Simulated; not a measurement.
# The cost of calculations on LiAsH2

LiAsH2 has 4 atoms, and is taken here with a charge of +1 and with spin multiplicity 4, which need not be its ground state. A run at the CCSD(T)/def2-QZVPP level (184 basis functions) took 9.0 min, on 1 thread of an Arm Neoverse V2. Every run below took under ten minutes.

Neighbour distances: As–H 1.52 to 1.53 Å. No bond of normal length joins AsH2 and Li, which come within 3.37 Å. Single points, computed with an electronic-structure code. Settings: def2-QZVPP (184 functions). Hardware for each run: 1 thread of an Arm Neoverse V2.

| Method | Energy (hartree) | Correlation energy (hartree) | Wall time | Notes |
| --- | --- | --- | --- | --- |
| BLYP | −2244.24475 | – | 14 s | unrestricted |
| PBE | −2243.83815 | – | 12 s | unrestricted |
| B97M-V | −2243.80477 | – | 39 s | unrestricted |
| r²SCAN | −2244.18676 | – | 17 s | unrestricted |
| HF | −2242.47499 | – | 4.7 s | unrestricted |
| B3LYP | −2244.24778 | – | 9.0 s | unrestricted |
| PBE0 | −2243.90634 | – | 8.5 s | unrestricted |
| ωB97M-V | −2244.04618 | – | 27 s | unrestricted |
| B2PLYP | −2243.76404 | – | 14 s | 15 frozen orbitals; unrestricted |
| CCSD(T) | −2242.61140 | −0.14119 | 9.0 min | 15 frozen orbitals; restricted open-shell |

No ratio to PBE is drawn for the higher levels, because of different settings or searches for a lower state.

The CCSD(T) run was launched with `dft run in.yaml --threads 1 --pin off --events-out ev --progress --plain --max-ram 2393MiB`.

Each time is the wall time of a single run on a shared host, where other jobs can slow it. The times of the program are those of a development build of December 2026. Unless noted, its times include a search for a lower state from other starts. The results hold for the settings shown, and need not be converged.
